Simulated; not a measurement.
# What r²SCAN and PBE0 cost for C3H8B2FN

C3H8B2FN (SMILES BNB(F)C(=C)C) has 15 atoms, and is taken here as neutral and with spin multiplicity 3, which need not be its ground state. A run at the PBE0/def2-SVPD level (207 basis functions) took 5.4 s, on 4 threads of an Arm Neoverse V2. Every run below took under ten seconds.

Neighbour distances include: B–F 1.33 Å, C–C 1.34 to 1.50 Å, B–N 1.41 to 1.43 Å, B–C 1.56 Å. Single point, run with an electronic-structure code. Settings: def2-SVPD (207 functions); unrestricted. PBE0 took 5.4 s on 4 threads of an Arm Neoverse V2. Result: energy −322.81075 hartree.

Another geometry was used too. Neighbour distances include: B–F 1.33 Å, C–C 1.33 to 1.51 Å, B–N 1.41 to 1.42 Å, B–C 1.57 Å. Single point, run with an electronic-structure code. Settings: def2-SVP (138 functions); unrestricted; no search from other starts. r²SCAN-D4 took 2.7 s on 4 threads of an Arm Neoverse V2. Result: energy −322.98377 hartree.

The PBE0/def2-SVPD run was launched with `dft run input.yaml --threads 4 --pin off --max-ram 7830MiB --events-out events.jsonl --progress --plain --runs-dir runs`.

Times are wall-clock times, each measured once on a shared host, where other jobs can slow it. The program was a development build of December 2026, and later builds may differ in speed. Unless noted, its times include a search for a lower state from other starts. Results belong to these settings; their convergence is not shown here.
